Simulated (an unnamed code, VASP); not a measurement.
# Be3N2 at 3 levels of theory: results, times and hardware

The system is a crystal of composition Be3N2. A run at the HSE06 level (10 atoms, 6×6×2 k mesh) needed 6.9 s in the unnamed code, on 8 threads of an Intel Xeon Platinum 8259CL (Cascade Lake).

Cell: 10 atoms, space group P6_3/mmc, edges of 2.837, 2.837 and 9.709 Å, angles of 90°, 90° and 120°, 6.77 Å³ per atom. Single points with forces and stress, computed with the unnamed code. Settings: no spin polarisation.

| Method | Basis | k mesh | Gap (eV) | Pressure (GPa) | Largest force (eV/Å) | Wall time | Hardware |
| --- | --- | --- | --- | --- | --- | --- | --- |
| PBEsol | PAW (an earlier set), 420 eV | 6×6×2 | 3.24 | 0.0 | 0.004 | 1.0 s | 4 threads, Arm Neoverse V2 |
| r²SCAN | PAW (an earlier set), 500 eV | 9×9×4 | 4.19 | 0.2 | 0.012 | 0.85 s | 4 threads, AMD EPYC 9R45 (Zen 5) |
| HSE06 | PAW (an earlier set), 420 eV | 6×6×2 | 4.66 | −1.7 | 0.031 | 6.9 s | 8 threads, Intel Xeon Platinum 8259CL (Cascade Lake) |

No ratio to PBEsol is drawn for r²SCAN or HSE06, since the runs differ in hardware and settings. The gap is 1.42 eV wider with HSE06 than with PBEsol.

Starting cell: 10 atoms, space group P6_3/mmc, edges of 2.842, 2.842 and 9.747 Å, angles of 90°, 90° and 120°, 6.82 Å³ per atom. Relaxations of cell and atoms, computed with VASP 6.6.1. Settings: a 9×9×4 k mesh; no spin polarisation. Each one ran with 1 MPI rank on an AMD EPYC (Zen 5).

| Method | Basis | Relaxed volume (Å³/atom) | Gap (eV) |
| --- | --- | --- | --- |
| PBEsol | PAW (Be, N), 600 eV | 6.78 | 3.39 |
| r²SCAN | PAW (Be, N), 660 eV | 6.80 | 4.20 |

The HSE06 run was launched with `dft run input.yaml --threads 8 --pin off --max-ram 22528MiB --backend cpu --events-out ev --progress --plain --runs-dir out`.

Each time is the wall time of a single run on a host shared with other jobs, which makes it rough. The unnamed code was a development build of December 2026, and later builds may differ in speed. Gaps are read on the k mesh, which can miss the band edges. Results belong to these settings; their convergence is not shown here.
